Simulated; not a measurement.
# C4H2BrClF2: results and run times by method

C4H2BrClF2 (SMILES FC(F)(Br)C#CCCl) has 10 atoms, and is taken here as neutral and with spin multiplicity 1. A run at the CCSD(T)/def2-SVP level (144 basis functions) finished in 44 s, on 4 threads of an Arm Neoverse V1.

Neighbour distances include: C–Br 1.98 Å, C–Cl 1.81 Å, C–F 1.34 Å, C–C 1.21 to 1.46 Å. Single points, computed with an electronic-structure code. Each run used 4 threads of an Arm Neoverse V1.

| Method | Basis | Energy (hartree) | Correlation energy (hartree) | Wall time | Notes |
| --- | --- | --- | --- | --- | --- |
| MP2 | def2-TZVPP (304 functions) | −3385.08224 | −1.58240 | 10 s | 20 frozen orbitals |
| CCSD(T) | def2-SVP (144 functions) | −3383.92045 | −1.32041 | 44 s | 20 frozen orbitals |

No ratio is drawn from the two times, since the runs differ in settings.

Another geometry was used too. Neighbour distances include: C–Br 1.99 Å, C–Cl 1.80 Å, C–F 1.34 Å, C–C 1.20 to 1.44 Å. Single point, run with an electronic-structure code. Settings: def2-SVP (144 functions); no search from other starts. r²SCAN-D4 took 2.2 s on 4 threads of an Arm Neoverse V1. Result: energy −3386.65326 hartree.

The CCSD(T)/def2-SVP run was launched with `dft run input.yaml --threads 4 --pin off --max-ram 7830MiB --events-out events.jsonl --progress --plain --runs-dir runs`.

Each time is the wall time of a single run on a host shared with other jobs, which makes it rough. The program was a development build of December 2026, and later builds may differ in speed. Unless noted, its times include a search for a lower state from other starts. Results belong to these settings; their convergence is not shown here.
